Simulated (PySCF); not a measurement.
C3H8O2Si: results and run times by method

C3H8O2Si (SMILES COC(=O)C[SiH3]) has 14 atoms, and is taken here as neutral and with spin multiplicity 1. An NMR calculation at the B3LYP/pcSseg-1 level (149 basis functions) needed 14 s in PySCF, on 1 thread of an Arm Neoverse V1. Every run below took under a minute.

Neighbour distances include: Si–C 1.90 Å, C–O 1.20 to 1.42 Å, C–C 1.50 Å, Si–H 1.49 Å. NMR calculations, run with PySCF 2.14.0 (with in-house routines). Settings: pcSseg-1 (149 functions); density fitting. Each one ran with 1 thread of an Arm Neoverse V1.

Method  Mean C shielding (ppm)  Mean H shielding (ppm)  HOMO–LUMO gap (eV)  Wall time
B97-D   99.2                    28.11                   5.52                21 s
PBE     98.9                    27.84                   5.40                21 s
B3LYP   96.2                    28.10                   7.62                14 s
PBE0    102.4                   27.96                   8.14                14 s
WP04    87.9                    28.50                   6.94                14 s

At the same numerical settings on the same kind of machine, PBE0 took about 0.69 times as long as PBE. A ratio under one can come from fewer iterations or a quieter host.

Times are wall-clock times, each measured once on a host shared with other jobs, which makes it rough. Results belong to these settings; their convergence is not shown here.
